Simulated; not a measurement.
# The cost of calculations on C4H10AlN

C4H10AlN has 16 atoms, and is taken here as neutral and with spin multiplicity 1. A run at the CCSD(T)/def2-SVP level (138 basis functions) finished in 11 s, on 2 threads of an Intel Xeon 6975P-C (Granite Rapids). Every run below took under a minute.

Neighbour distances include: Al–N 2.03 Å, Al–C 1.97 to 2.01 Å, C–N 1.54 Å, C–C 1.35 to 1.47 Å. Single points, run with an electronic-structure code. Each one ran with 2 threads of an Intel Xeon 6975P-C (Granite Rapids).
- MP2 (def2-TZVPP, 337 functions; 10 frozen orbitals): 8.1 s; energy −454.69828 hartree, correlation energy −0.97717 hartree
- CCSD(T) (def2-SVP, 138 functions; 10 frozen orbitals): 11 s; energy −454.29656 hartree, correlation energy −0.89473 hartree

No ratio is drawn from the two times, since the runs differ in settings.

Another geometry was used too. Neighbour distances include: Al–N 2.01 Å, Al–C 1.99 to 2.02 Å, C–N 1.53 Å, C–C 1.33 to 1.47 Å. Single point, computed with an electronic-structure code. Settings: def2-SVP (138 functions); no search from other starts. r²SCAN-D4 took 1.6 s on 2 threads of an Intel Xeon 6975P-C (Granite Rapids). Result: energy −455.20665 hartree, HOMO–LUMO gap 4.82 eV.

The CCSD(T)/def2-SVP run was launched with `dft run input.yaml --threads 2 --pin off --max-ram 5220MiB --events-out events.jsonl --progress --plain --runs-dir runs`.

Each time is the wall time of a single run on a host shared with other jobs, which makes it rough. The program was a development build of December 2026, and later builds may differ in speed. Unless noted, its times include a search for a lower state from other starts. The results hold for the settings shown, and need not be converged.
